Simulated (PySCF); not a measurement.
# The cost of calculations on C5H12Si2

C5H12Si2 has 19 atoms, and is taken here as neutral and with spin multiplicity 1. A TDDFT calculation at the PBE0/def2-SVPD level (244 basis functions) finished in 62 s in PySCF, on 1 thread of an Intel Xeon at 2.7 GHz.

Neighbour distances include: Si–Si 2.77 Å, Si–C 1.88 to 1.93 Å, C–C 1.32 to 1.52 Å, Si–H 1.46 to 1.47 Å. TDDFT calculations with polarisability, run with PySCF 2.14.0 (with in-house routines). Settings: density fitting. Each run used 1 thread of an Intel Xeon at 2.7 GHz.

| Method | Basis | Lowest singlet excitation (eV) | HOMO–LUMO gap (eV) | Wall time | Notes |
| --- | --- | --- | --- | --- | --- |
| PW91 | def2-SVP (166 functions) | 4.72 | 4.58 | 34 s | 3 singlets and 2 triplets; Tamm–Dancoff |
| PBE0 | def2-SVPD (244 functions) | 5.34 | 6.51 | 62 s | 6 singlets and 2 triplets |

No ratio is drawn from the two times, since the runs differ in settings.

Each time is the wall time of a single run on a shared host, where other jobs can slow it. The results hold for the settings shown, and need not be converged.
